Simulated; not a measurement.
# How long does r²SCAN take for Li11TiP5?

The system is a crystal of composition Li11TiP5. A run at the r²SCAN level (17 atoms, 7×7×3 k mesh) took 6.3 min, on 1 thread of an Arm Neoverse N1. Every run below took under ten minutes.

Cell: 17 atoms, space group Cm, edges of 7.189, 7.189 and 10.270 Å, angles of 116.7°, 116.7° and 33.2°, 15.12 Å³ per atom. Single points with forces, stress, populations and field gradients, computed with an electronic-structure code. Settings: a 7×7×3 k mesh; no spin polarisation. Each one ran with 1 thread of an Arm Neoverse N1.

| Method | Basis | Gap (eV) | Pressure (GPa) | Largest force (eV/Å) | Wall time |
| --- | --- | --- | --- | --- | --- |
| PBE | PAW, 420 eV | 0.45 | −0.3 | 0.108 | 2.8 min |
| r²SCAN | PAW, 500 eV | 0.59 | −0.4 | 0.225 | 6.3 min |

No cost ratio is given, since the runs differ in settings.

The r²SCAN run was launched with `dft run input.yaml --threads 1 --pin off --max-ram 2560MiB --backend cpu --events-out ev --progress --plain --runs-dir out`.

Each time is the wall time of a single run on a host shared with other jobs, which makes it rough. The times of the program are those of a development build of December 2026. Gaps are read on the k mesh, which can miss the band edges. The results hold for the settings shown, and need not be converged.
